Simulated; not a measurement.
# What HF and r²SCAN cost for C3H6F2Ge

C3H6F2Ge (SMILES C[C]([GeH3])=C(F)F) has 12 atoms, and is taken here as neutral and with spin multiplicity 1. A run at the r²SCAN-D4/def2-SVP level (132 basis functions) needed 1.7 s, on 4 threads of an Arm Neoverse V1. Every run below took under ten seconds.

Neighbour distances include: Ge–C 1.96 Å, C–F 1.33 to 1.34 Å, C–C 1.32 to 1.50 Å, Ge–H 1.49 Å. Single points, run with an electronic-structure code. Each run used 4 threads of an Arm Neoverse V1.
- r²SCAN-D4 (def2-SVP, 132 functions; no search from other starts): 1.7 s; energy −2393.91809 hartree
- HF (STO-3G, 49 functions): 0.20 s; energy −2363.53373 hartree

No ratio is drawn from the two times, since the runs differ in settings.

The r²SCAN-D4/def2-SVP run was launched with `dft run input.yaml --threads 4 --pin off --max-ram 7830MiB --events-out events.jsonl --progress --plain --runs-dir runs`.

Each time is the wall time of a single run on a host shared with other jobs, which makes it rough. The times of the program are those of a development build of December 2026. Unless noted, its times include a search for a lower state from other starts. Results belong to these settings; their convergence is not shown here.
